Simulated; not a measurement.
C5H6BrFS: results and run times by method

C5H6BrFS (SMILES FC(=C=S)CCCBr) has 14 atoms, and is taken here as neutral and with spin multiplicity 1. A run at the r²SCAN-D4/def2-SVP level (164 basis functions) needed 2.8 s, on 4 threads of an Arm Neoverse V1. Every run below took under ten seconds.

Neighbour distances include: C–Br 1.96 Å, C–S 1.56 Å, C–F 1.36 Å, C–C 1.31 to 1.53 Å. Single points, run with an electronic-structure code. Each run used 4 threads of an Arm Neoverse V1.

Method     Basis                     Energy (hartree)  Wall time  Notes
r²SCAN-D4  def2-SVP (164 functions)  −3265.42925       2.8 s      no search from other starts
HF         STO-3G (63 functions)     −3226.32611       0.38 s

No ratio is drawn from the two times, since the runs differ in settings.

The r²SCAN-D4/def2-SVP run was launched with:
    dft run input.yaml --threads 4 --pin off --max-ram 7830MiB --events-out events.jsonl --progress --plain --runs-dir runs

Each time is the wall time of a single run on a host shared with other jobs, which makes it rough. The program was a development build of December 2026, and later builds may differ in speed. Unless noted, its times include a search for a lower state from other starts. The results hold for the settings shown, and need not be converged.
